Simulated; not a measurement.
Timings for C2H8BFSe: RPBE and ωB97X

C2H8BFSe has 13 atoms, and is taken here as neutral and with spin multiplicity 3, which need not be its ground state. A run at the ωB97X/def2-TZVPD level (280 basis functions) took 1.7 min, on 4 threads of an Arm Neoverse V2.

Neighbour distances: B–F 1.30 Å, B–C 1.53 to 1.60 Å, Se–H 1.43 to 1.46 Å, C–H 1.05 to 1.11 Å. No bond of normal length joins C2H6BF and H2Se, which come within 2.97 Å. The geometry need not be a minimum. Single point with forces, run with an electronic-structure code. Settings: def2-TZVPD (280 functions); unrestricted. ωB97X took 1.7 min on 4 threads of an Arm Neoverse V2. Result: energy −2607.21400 hartree, dipole 0.97 D.

Another geometry was used too. Neighbour distances: B–F 1.50 Å, B–C 1.75 Å, Se–H 1.64 Å, C–H 1.22 to 1.23 Å. No bond of normal length joins C2H6BF and H2Se, which come within 3.34 Å. The geometry need not be a minimum. Single point with forces, computed with an electronic-structure code. Settings: aug-pcseg-2 (427 functions); unrestricted. RPBE-D3(BJ) took 2.5 min on 4 threads of an Arm Neoverse V2. Result: energy −2607.13593 hartree, dipole 1.95 D.

The ωB97X/def2-TZVPD run was launched with:
    dft run in.yaml --threads 4 --pin off --events-out ev --progress --plain --max-ram 11315MiB

Times are wall-clock times, each measured once on a shared host, where other jobs can slow it. The program was a development build of December 2026, and later builds may differ in speed. Unless noted, its times include a search for a lower state from other starts. The results hold for the settings shown, and need not be converged.
